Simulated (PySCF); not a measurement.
# How long does PBE0 take for C2H10BSi?

C2H10BSi (SMILES C[BH2-]C[SiH3]) has 14 atoms, and is taken here with a charge of −1 and with spin multiplicity 1. An NMR calculation at the PBE0/pcSseg-1 level (125 basis functions) needed 10 s in PySCF, on 1 thread of an Arm Neoverse V1. Every run below took under a minute.

Neighbour distances include: Si–C 1.87 Å, B–C 1.64 to 1.68 Å, Si–H 1.48 to 1.50 Å, C–H 1.09 to 1.10 Å. NMR calculations, computed with PySCF 2.14.0 (with in-house routines). Settings: density fitting. Each run used 1 thread of an Arm Neoverse V1.

| Method | Basis | Mean C shielding (ppm) | Mean H shielding (ppm) | HOMO–LUMO gap (eV) | Wall time | Notes |
| --- | --- | --- | --- | --- | --- | --- |
| BP86 | 6-31++G** (136 functions) | 187.0 | 30.37 | 3.92 | 22 s | also field gradients and a triplet excitation |
| PBE0 | pcSseg-1 (125 functions) | 182.6 | 30.56 | 7.46 | 10 s |  |

No ratio is drawn from the two times, since the runs differ in settings.

Times are wall-clock times, each measured once on a host shared with other jobs, which makes it rough. Results belong to these settings; their convergence is not shown here.
